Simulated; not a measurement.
# How long does HSE06 take for SrGe7O16?

The system is a supercell of composition SrGe7O16. A run at the HSE06 level (24 atoms, 1×1×1 shifted k mesh) took 12 s, on 8 threads of an Arm Neoverse V1, building on an earlier run. Every run below took under a minute.

Cell: 24 atoms, edges of 6.347, 6.347 and 5.811 Å, angles of 90°, 9.75 Å³ per atom. Single points with forces, run with an electronic-structure code. Settings: a 1×1×1 shifted k mesh; no spin polarisation. Each run used 8 threads of an Arm Neoverse V1.
- PBE (plane waves to 550 eV with PAW (an earlier set)): 2.2 s; gap 2.97 eV, largest force 0.018 eV/Å
- r²SCAN (plane waves to 500 eV with PAW (an earlier set)): 3.1 s; gap 3.53 eV, largest force 0.639 eV/Å
- HSE06 (plane waves to 420 eV with PAW (an earlier set); started from an earlier run; also populations and analysis of states): 12 s; gap 4.90 eV, largest force 0.854 eV/Å

No ratio to PBE is drawn for r²SCAN or HSE06, since the runs differ in settings.

The HSE06 run was launched with `dft run input.yaml --threads 8 --pin off --max-ram 18841MiB --backend cpu --events-out ev --progress --plain --runs-dir out`.

Times are wall-clock times, each measured once on a shared host, where other jobs can slow it. The program was a development build of December 2026, and later builds may differ in speed. Gaps lie between the cell's highest filled and lowest empty level on the k mesh. The 1×1×1 mesh is coarse, and a denser one would cost more. The results hold for the settings shown, and need not be converged.
